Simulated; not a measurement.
# ZrHO: results and run times by method

ZrHO has 3 atoms, and is taken here with a charge of +1 and with spin multiplicity 7, which need not be its ground state. A run at the CCSD(T)/def2-QZVPP level (168 basis functions) took 93 s, on one NVIDIA H100 GPU and 2 threads of an AMD EPYC 7R13 (Zen 3). Every run below took under five minutes.

Neighbour distances: Zr–O 2.62 Å, O–H 0.98 Å. Single points, computed with an electronic-structure code. Settings: unrestricted; core potential.

| Method | Basis | Energy (hartree) | Correlation energy (hartree) | Wall time | Hardware | Notes |
| --- | --- | --- | --- | --- | --- | --- |
| PBE | def2-SVP (50 functions) | −121.98881 | – | 19 s | 1 thread, Arm Neoverse V1 |  |
| revPBE | def2-SVP (50 functions) | −122.08456 | – | 19 s | 1 thread, Arm Neoverse V1 |  |
| r²SCAN | def2-SVP (50 functions) | −122.05715 | – | 46 s | 1 thread, Arm Neoverse V1 |  |
| HF | def2-SVP (50 functions) | −121.32625 | – | 3.4 s | 1 thread, Arm Neoverse V1 |  |
| B3LYP | def2-SVP (50 functions) | −122.07515 | – | 10 s | 1 thread, Arm Neoverse V1 |  |
| PBE0 | def2-SVP (50 functions) | −121.97929 | – | 8.0 s | 1 thread, Arm Neoverse V1 |  |
| ωB97M-V | def2-SVP (50 functions) | −121.94744 | – | 44 s | 1 thread, Arm Neoverse V1 |  |
| B2PLYP | def2-SVP (50 functions) | −121.83798 | – | 12 s | 1 thread, Arm Neoverse V1 | 5 frozen orbitals |
| RPA@PBE | def2-SVP (50 functions) | −121.60343 | −0.29410 | 25 s | 1 thread, Arm Neoverse V1 | 5 frozen orbitals |
| CCSD(T) | def2-SVP (50 functions) | −121.48210 | −0.15585 | 46 s | 1 thread, Arm Neoverse V1 | 5 frozen orbitals |
| CCSD(T) | def2-QZVPP (168 functions) | −121.66824 | −0.21990 | 93 s | 1 × NVIDIA H100 + 2 threads, AMD EPYC 7R13 (Zen 3) | 5 frozen orbitals |
| CCSDT(Q) | def2-SVP (50 functions) | −121.48269 | −0.15644 | 1.7 min | 1 thread, Arm Neoverse V1 | 5 frozen orbitals |

No ratio to PBE/def2-SVP is drawn for the higher levels, because of different hardware or settings or searches for a lower state. CCSDT(Q)/def2-SVP lies 0.59 millihartree below CCSD(T)/def2-SVP.

The CCSD(T)/def2-QZVPP run was launched with `dft run in.yaml --threads 2 --pin off --events-out ev --progress --plain --max-ram 24576MiB --backend cuda --devices 0, --max-vram 18GiB`.

Each time is the wall time of a single run on a host shared with other jobs, which makes it rough. Other jobs may have used the GPU too. The program was a development build of December 2026, and later builds may differ in speed. Unless noted, its times include a search for a lower state from other starts. Results belong to these settings; their convergence is not shown here.
